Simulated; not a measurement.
Be2Te2 at 2 levels of theory: results, times and hardware

The system is an interface cell of composition Be2Te2. A run at the HSE06 level (4 atoms, 4×4×2 k mesh) needed 3.7 s, on one NVIDIA GB300 GPU and 8 threads of an Arm Neoverse V2. Every run below took under ten seconds.

Cell: 4 atoms, edges of 3.983, 3.983 and 5.577 Å, angles of 90°. Single points with forces, populations and analysis of states, computed with an electronic-structure code. Settings: a 4×4×2 k mesh; no spin polarisation. Each one ran with one NVIDIA GB300 GPU and 8 threads of an Arm Neoverse V2.

Method  Basis        Gap (eV)  Wall time
r²SCAN  PAW, 500 eV  2.23      1.7 s
HSE06   PAW, 420 eV  2.55      3.7 s

No cost ratio is given, since the runs differ in settings.

Each time is the wall time of a single run on a shared host, where other jobs can slow it. Other jobs may have used the GPU too. The program was a development build of December 2026, and later builds may differ in speed. Gaps lie between the cell's highest filled and lowest empty level on the k mesh. The results hold for the settings shown, and need not be converged.
